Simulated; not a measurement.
# What PBE and PBE0 cost for Ge20H28

Ge20H28 has 48 atoms, and is taken here with a charge of −1 and with spin multiplicity 2. A run at the PBE0-D4/def2-TZVP level (1128 basis functions) took 41 s, on one NVIDIA H100 GPU and 11 threads of an AMD EPYC 7R13 (Zen 3). Every run below took under a minute.

Neighbour distances: Ge–Ge 2.45 to 2.46 Å, Ge–H 1.55 to 1.56 Å. Single points, run with an electronic-structure code. Settings: def2-TZVP (1128 functions); unrestricted; no search from other starts; density fitting. Each one ran with one NVIDIA H100 GPU and 11 threads of an AMD EPYC 7R13 (Zen 3).
- PBE-D4 (started from an earlier run): 17 s; energy −41551.18050 hartree
- revPBE-D4 (started from an earlier run): 19 s; energy −41554.37081 hartree
- PBE0-D4: 41 s; energy −41552.28126 hartree

No ratio to PBE-D4 is drawn for PBE0-D4, since the runs differ in settings. The highest filled level lies above zero in at least one run, where the extra charge is then held only by the finite basis.

The PBE0-D4 run was launched with `dft run in.yaml --threads 11 --pin off --events-out ev --progress --plain --max-ram 174080MiB --backend cuda --devices 0, --max-vram 75GiB`.

Each time is the wall time of a single run on a host shared with other jobs, which makes it rough. The program was a development build of December 2026, and later builds may differ in speed. The results hold for the settings shown, and need not be converged.
